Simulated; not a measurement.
# How long does CCSD(T) take for C6H10?

C6H10 has 16 atoms, and is taken here with a charge of +1 and with spin multiplicity 2. A run at the CCSD(T)/def2-TZVPP level (326 basis functions) finished in 41 s, on one NVIDIA H100 GPU and 2 threads of an AMD EPYC 7R13 (Zen 3). Every run below took under a minute.

Neighbour distances: C–C 1.33 to 1.52 Å, C–H 1.09 to 1.10 Å. Single points, run with an electronic-structure code. Settings: unrestricted. Hardware for each run: one NVIDIA H100 GPU and 2 threads of an AMD EPYC 7R13 (Zen 3).

| Method | Basis | Energy (hartree) | Correlation energy (hartree) | Wall time | Notes |
| --- | --- | --- | --- | --- | --- |
| PBE-D4 | def2-TZVPP (326 functions) | −234.08760 | – | 15 s |  |
| r²SCAN-D4 | def2-TZVPP (326 functions) | −234.26274 | – | 15 s |  |
| B3LYP-D4 | def2-TZVPP (326 functions) | −234.43020 | – | 9.5 s |  |
| PBE0-D4 | def2-TZVPP (326 functions) | −234.12524 | – | 8.5 s |  |
| ωB97M-V | def2-TZVPP (326 functions) | −234.27758 | – | 16 s |  |
| B2PLYP | def2-TZVPP (326 functions) | −234.17436 | – | 13 s | 6 frozen orbitals |
| MP2 | def2-QZVPP (642 functions) | −233.83575 | −1.00515 | 14 s | 6 frozen orbitals |
| CCSD(T) | def2-TZVPP (326 functions) | −233.86986 | −1.04977 | 41 s | 6 frozen orbitals |

No ratio to PBE-D4/def2-TZVPP is drawn for the higher levels, because of different settings or searches for a lower state. A busy host probably lengthened several of these runs.

The CCSD(T)/def2-TZVPP run was launched with `dft run in.yaml --threads 2 --pin off --events-out ev --progress --plain --max-ram 32768MiB --backend cuda --devices 0, --max-vram 18GiB`.

Each time is the wall time of a single run on a host shared with other jobs, which makes it rough. Other jobs may have used the GPU too. The times of the program are those of a development build of December 2026. Unless noted, its times include a search for a lower state from other starts. Results belong to these settings; their convergence is not shown here.
